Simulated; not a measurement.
# The cost of calculations on Ti2B2

Ti2B2 has 4 atoms, and is taken here as neutral and with spin multiplicity 3, which need not be its ground state. A run at the RPA@PBE/def2-TZVP level (152 basis functions) finished in 7.5 s, on 4 threads of an Arm Neoverse V1, building on an earlier run.

Neighbour distances: Ti–Ti 2.43 Å, Ti–B 2.10 Å, B–B 1.57 Å. Single points, computed with an electronic-structure code. Settings: unrestricted; no search from other starts. Hardware for each run: 4 threads of an Arm Neoverse V1.

| Method | Basis | Energy (hartree) | Correlation energy (hartree) | Wall time | Notes |
| --- | --- | --- | --- | --- | --- |
| LDA | def2-TZVP (152 functions) | −1743.83389 | – | 3.7 s | started from an earlier run |
| PBE-D4 | def2-TZVP (152 functions) | −1747.92906 | – | 4.7 s | started from an earlier run |
| r²SCAN-D4 | def2-TZVP (152 functions) | −1748.32771 | – | 26 s | started from an earlier run |
| HF | 6-31G (72 functions) | −1745.78147 | – | 4.0 s |  |
| CAM-B3LYP-D4 | def2-TZVP (152 functions) | −1748.38439 | – | 37 s | started from an earlier run |
| LC-ωPBE | def2-TZVP (152 functions) | −1747.92970 | – | 25 s | started from an earlier run |
| PBE0-D4 | def2-TZVP (152 functions) | −1747.92551 | – | 16 s | started from an earlier run |
| PBE-QIDH | def2-TZVP (152 functions) | −1747.60674 | – | 20 s | 12 frozen orbitals; started from an earlier run |
| RPA@PBE | def2-TZVP (152 functions) | −1747.25359 | −1.54831 | 7.5 s | 12 frozen orbitals; started from an earlier run |

No ratio to PBE-D4/def2-TZVP is drawn for the higher levels, because of a start from an earlier run. ⟨S²⟩ of the unrestricted determinant reaches 3.87, against 2.00 for a pure spin state.

The RPA@PBE/def2-TZVP run was launched with `dft run in.yaml --threads 4 --pin off --events-out ev --progress --plain --max-ram 3916MiB`.

Times are wall-clock times, each measured once on a host shared with other jobs, which makes it rough. The program was a development build of December 2026, and later builds may differ in speed. The results hold for the settings shown, and need not be converged.
